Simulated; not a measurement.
# What PBEsol and HSE06 cost for Al25N25O

The system is a slab of composition Al25N25O. A run at the HSE06 level (51 atoms, 1×1×1 k mesh) took 3.5 min, on 7 threads of an Arm Neoverse V2.

Starting cell: 51 atoms, edges of 15.569, 15.569 and 15.000 Å, angles of 90°, 90° and 120°. Relaxation of the atoms, run with an electronic-structure code. Further output: populations. Settings: plane waves to 420 eV with PAW; a 1×1×1 k mesh; no spin polarisation. PBEsol took 2.2 min on 7 threads of an Arm Neoverse V2. Result: gap 3.10 eV.

Cell: 51 atoms, edges of 15.569, 15.569 and 15.000 Å, angles of 90°, 90° and 120°. Its atoms' positions may differ from those above. Single point with forces, populations and analysis of states, computed with an electronic-structure code. Settings: plane waves to 420 eV with PAW; a 1×1×1 k mesh; no spin polarisation. HSE06 took 3.5 min on 7 threads of an Arm Neoverse V2. Result: gap 4.21 eV, largest force 0.414 eV/Å.

The HSE06 run was launched with `dft run in.yaml --threads 7 --pin off --max-ram 13300MiB --runs-dir r --events-out ev --progress --plain`.

Each time is the wall time of a single run on a shared host, where other jobs can slow it. The program was a development build of December 2026, and later builds may differ in speed. Gaps lie between the cell's highest filled and lowest empty level on the k mesh. Results belong to these settings; their convergence is not shown here.
